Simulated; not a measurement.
# CaGe2 at 3 levels of theory: results, times and hardware

The system is a crystal of composition CaGe2. A relaxation of cell and atoms at the r²SCAN level (3 atoms, 15×15×15 k mesh) needed 2.9 min, on 1 thread of an Arm Neoverse V2. Every run below took under five minutes.

Starting cell: 3 atoms, space group R-3m, edges of 5.728 Å, angles of 40.6°, 23.94 Å³ per atom. Relaxations of cell and atoms, computed with an electronic-structure code. Settings: no spin polarisation.

| Method | Basis | k mesh | Relaxed volume (Å³/atom) | Gap (eV) | Wall time | Hardware | Notes |
| --- | --- | --- | --- | --- | --- | --- | --- |
| PBE-D3(BJ) | PAW, 420 eV | 15×15×15 | 23.46 | none | 2.3 min | 1 thread, Arm Neoverse V1 | also fields on a grid |
| PBEsol | PAW, 420 eV | 12×12×12 | 23.40 | none | 52 s | 2 threads, AMD EPYC 7R43 (Zen 3) |  |
| r²SCAN | PAW, 500 eV | 15×15×15 | 23.88 | none | 2.9 min | 1 thread, Arm Neoverse V2 |  |

No ratio to PBE-D3(BJ) is drawn for r²SCAN, since the runs differ in hardware and settings.

The r²SCAN run was launched with `dft run input.yaml --threads 1 --pin off --max-ram 2560MiB --backend cpu --events-out ev --progress --plain --runs-dir out`.

Times are wall-clock times, each measured once on a shared host, where other jobs can slow it. The times of the program are those of a development build of December 2026. Results belong to these settings; their convergence is not shown here.
